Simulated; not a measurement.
# How long does r²SCAN take for C2InO2?

C2InO2 has 5 atoms, and is taken here with a charge of −1 and with spin multiplicity 1. A run at the r²SCAN-D4/def2-SVPD level (118 basis functions) needed 2.4 s, on 2 threads of an Arm Neoverse V1. Every run below took under ten seconds.

Neighbour distances: In–O 2.18 Å, In–C 2.24 to 2.66 Å, C–O 1.23 to 1.76 Å, C–C 1.34 Å. Single points, computed with an electronic-structure code. Hardware for each run: 2 threads of an Arm Neoverse V1.

| Method | Basis | Energy (hartree) | Wall time | Notes |
| --- | --- | --- | --- | --- |
| r²SCAN-D4 | def2-SVPD (118 functions) | −416.55304 | 2.4 s | no search from other starts; core potential |
| HF | STO-3G (47 functions) | −5905.07441 | 0.40 s |  |

No ratio is drawn from the two times, since the runs differ in settings.

The r²SCAN-D4/def2-SVPD run was launched with `dft run input.yaml --threads 2 --pin off --max-ram 4350MiB --events-out events.jsonl --progress --plain --runs-dir runs`.

Each time is the wall time of a single run on a host shared with other jobs, which makes it rough. The times of the program are those of a development build of December 2026. Unless noted, its times include a search for a lower state from other starts. Results belong to these settings; their convergence is not shown here.
